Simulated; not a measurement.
# Tl5H5 at 6 levels of theory: results, times and hardware

Tl5H5 has 10 atoms, and is taken here with a charge of −1 and with spin multiplicity 2. A run at the RPA@PBE/def2-SVPD level (200 basis functions) took 22 s, on 4 threads of an Arm Neoverse V2, building on an earlier run. Every run below took under a minute.

Neighbour distances: Tl–Tl 3.08 to 3.45 Å, Tl–H 1.83 to 2.18 Å. No bond of normal length joins Tl5H3, H and H, which come within 2.22 Å. Single points, run with an electronic-structure code. Settings: unrestricted; core potential; started from an earlier run. Each run used 4 threads of an Arm Neoverse V2.
- PBE-D4 (def2-SVP, 155 functions): 14 s; energy −865.84185 hartree
- r²SCAN-D4 (def2-SVP, 155 functions; no search from other starts): 14 s; energy −866.06381 hartree
- PBE0-D4 (def2-SVP, 155 functions; no search from other starts): 7.5 s; energy −865.65624 hartree
- ωB97M-V (def2-SVP, 155 functions; no search from other starts): 28 s; energy −865.21585 hartree
- MP2 (def2-SVPD, 200 functions; 20 frozen orbitals; no search from other starts): 11 s; energy −860.98152 hartree, correlation energy −0.53049 hartree
- RPA@PBE (def2-SVPD, 200 functions; 20 frozen orbitals; no search from other starts): 22 s; energy −861.30597 hartree, correlation energy −0.94950 hartree

No ratio to PBE-D4/def2-SVP is drawn for the higher levels, since the runs differ in settings. The highest filled level lies above zero in at least one run, where the extra charge is then held only by the finite basis.

The RPA@PBE/def2-SVPD run was launched with `dft run in.yaml --threads 4 --pin off --events-out ev --progress --plain --max-ram 4787MiB`.

Times are wall-clock times, each measured once on a host shared with other jobs, which makes it rough. The times of the program are those of a development build of December 2026. Unless noted, its times include a search for a lower state from other starts. The results hold for the settings shown, and need not be converged.
